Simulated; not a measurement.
# What PBE and CCSD(T) cost for CZr

CZr has 2 atoms, and is taken here as neutral and with spin multiplicity 5, which need not be its ground state. A run at the CCSD(T)/def2-QZVPP level (138 basis functions) needed 43 s, on one NVIDIA H100 GPU and 2 threads of an AMD EPYC 7R13 (Zen 3). Every run below took under five minutes.

Neighbour distances: Zr–C 1.93 Å. Single points, run with an electronic-structure code. Settings: core potential.

| Method | Basis | Energy (hartree) | Correlation energy (hartree) | Wall time | Hardware | Notes |
| --- | --- | --- | --- | --- | --- | --- |
| PBE | def2-SVP (45 functions) | −84.81111 | – | 19 s | 1 thread, Arm Neoverse V1 | unrestricted |
| B97M-V | def2-SVP (45 functions) | −84.85743 | – | 78 s | 1 thread, Arm Neoverse V1 | unrestricted |
| r²SCAN | def2-SVP (45 functions) | −84.84950 | – | 39 s | 1 thread, Arm Neoverse V1 | unrestricted |
| HF | def2-SVP (45 functions) | −84.14448 | – | 2.1 s | 1 thread, Arm Neoverse V1 | unrestricted |
| B3LYP | def2-SVP (45 functions) | −84.86080 | – | 7.5 s | 1 thread, Arm Neoverse V1 | unrestricted |
| PBE0 | def2-SVP (45 functions) | −84.78596 | – | 7.0 s | 1 thread, Arm Neoverse V1 | unrestricted |
| ωB97M-V | def2-SVP (45 functions) | −84.73411 | – | 31 s | 1 thread, Arm Neoverse V1 | unrestricted |
| B2PLYP | def2-SVP (45 functions) | −84.64064 | – | 16 s | 1 thread, Arm Neoverse V1 | 5 frozen orbitals; unrestricted |
| MP2 | def2-SVP (45 functions) | −84.28895 | −0.15303 | 4.2 s | 1 thread, Arm Neoverse V1 | 5 frozen orbitals; restricted open-shell; density fitting |
| RPA@PBE | def2-SVP (45 functions) | −84.41341 | −0.29516 | 21 s | 1 thread, Arm Neoverse V1 | 5 frozen orbitals; unrestricted |
| CCSD(T) | def2-SVP (45 functions) | −84.31687 | −0.17239 | 18 s | 1 thread, Arm Neoverse V1 | 5 frozen orbitals; unrestricted |
| CCSD(T) | def2-QZVPP (138 functions) | −84.42389 | −0.21529 | 43 s | 1 × NVIDIA H100 + 2 threads, AMD EPYC 7R13 (Zen 3) | 5 frozen orbitals; unrestricted |
| CCSDT(Q) | def2-SVP (45 functions) | −84.32007 | −0.17559 | 44 s | 1 thread, Arm Neoverse V1 | 5 frozen orbitals; unrestricted |

No ratio to PBE/def2-SVP is drawn for the higher levels, because of different hardware or settings or searches for a lower state. ⟨S²⟩ of the unrestricted determinant reaches 6.29, against 6.00 for a pure spin state. CCSDT(Q)/def2-SVP lies 3.20 millihartree below CCSD(T)/def2-SVP. The T1 diagnostic reaches 0.084, so coupled cluster is less dependable here than usual.

The CCSD(T)/def2-QZVPP run was launched with `dft run in.yaml --threads 2 --pin off --events-out ev --progress --plain --max-ram 24576MiB --backend cuda --devices 0, --max-vram 18GiB`.

Times are wall-clock times, each measured once on a shared host, where other jobs can slow it. Other jobs may have used the GPU too. The program was a development build of December 2026, and later builds may differ in speed. Unless noted, its times include a search for a lower state from other starts. Results belong to these settings; their convergence is not shown here.
